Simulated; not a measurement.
# Timings for CHCrF3: PBE, PBE0 and more

CHCrF3 has 6 atoms, and is taken here as neutral and with spin multiplicity 3, which need not be its ground state. A run at the PBE0-D4/def2-TZVP level (175 basis functions) took 26 s, on 4 threads of an Intel Xeon at 2.5 GHz. Every run below took under a minute.

Neighbour distances: Cr–F 1.70 Å, Cr–C 1.57 Å, C–H 1.10 Å. Single points, computed with an electronic-structure code. Settings: def2-TZVP (175 functions); unrestricted; no search from other starts. Each run used 4 threads of an Intel Xeon at 2.5 GHz.
- PBE-D4 (started from an earlier run): 13 s; energy −1382.29631 hartree
- r²SCAN-D4 (started from an earlier run): 22 s; energy −1382.67187 hartree
- PBE0-D4: 26 s; energy −1382.24914 hartree

No ratio to PBE-D4 is drawn for r²SCAN-D4 or PBE0-D4, because of different settings or a start from an earlier run.

The PBE0-D4 run was launched with `dft run in.yaml --threads 4 --pin off --events-out ev --progress --plain --max-ram 3916MiB`.

Each time is the wall time of a single run on a host shared with other jobs, which makes it rough. The times of the program are those of a development build of December 2026. Results belong to these settings; their convergence is not shown here.
